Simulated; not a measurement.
# Timings for C2H2NSi: HF and r²SCAN

C2H2NSi (SMILES C#C[NH+]=[Si]) has 6 atoms, and is taken here with a charge of +1 and with spin multiplicity 1. A run at the r²SCAN-D4/def2-SVP level (70 basis functions) finished in 2.8 s, on 2 threads of an AMD EPYC (Zen 3).

Neighbour distances include: Si–N 1.69 Å, C–N 1.36 Å, C–C 1.20 Å, N–H 1.03 Å. Single points, computed with an electronic-structure code. Each one ran with 2 threads of an AMD EPYC (Zen 3).
- r²SCAN-D4 (def2-SVP, 70 functions; no search from other starts): 2.8 s; energy −420.96640 hartree
- HF (STO-3G, 26 functions): 0.64 s; energy −415.03539 hartree

No cost ratio is given, since the runs differ in settings.

The r²SCAN-D4/def2-SVP run was launched with `dft run input.yaml --threads 2 --pin off --max-ram 4350MiB --events-out events.jsonl --progress --plain --runs-dir runs`.

Each time is the wall time of a single run on a host shared with other jobs, which makes it rough. The times of the program are those of a development build of December 2026. Unless noted, its times include a search for a lower state from other starts. The results hold for the settings shown, and need not be converged.
